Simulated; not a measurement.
# How long does r²SCAN take for C4H5B?

C4H5B (SMILES C=C1C2BC12) has 10 atoms, and is taken here as neutral and with spin multiplicity 1. A run at the r²SCAN-D4/def2-SVP level (95 basis functions) took 2.6 s, on 2 threads of an Intel Xeon at 2.5 GHz (Skylake/Cascade Lake).

Neighbour distances: C–C 1.31 to 1.66 Å, B–C 1.50 Å, C–H 1.08 Å, B–H 1.15 Å. Single points, run with an electronic-structure code. Each one ran with 2 threads of an Intel Xeon at 2.5 GHz (Skylake/Cascade Lake).
- r²SCAN-D4 (def2-SVP, 95 functions; no search from other starts): 2.6 s; energy −179.92610 hartree
- HF (STO-3G, 30 functions): 0.39 s; energy −176.75181 hartree

No ratio is drawn from the two times, since the runs differ in settings.

The r²SCAN-D4/def2-SVP run was launched with `dft run input.yaml --threads 2 --pin off --max-ram 4350MiB --events-out events.jsonl --progress --plain --runs-dir runs`.

Times are wall-clock times, each measured once on a host shared with other jobs, which makes it rough. The times of the program are those of a development build of December 2026. Unless noted, its times include a search for a lower state from other starts. The results hold for the settings shown, and need not be converged.
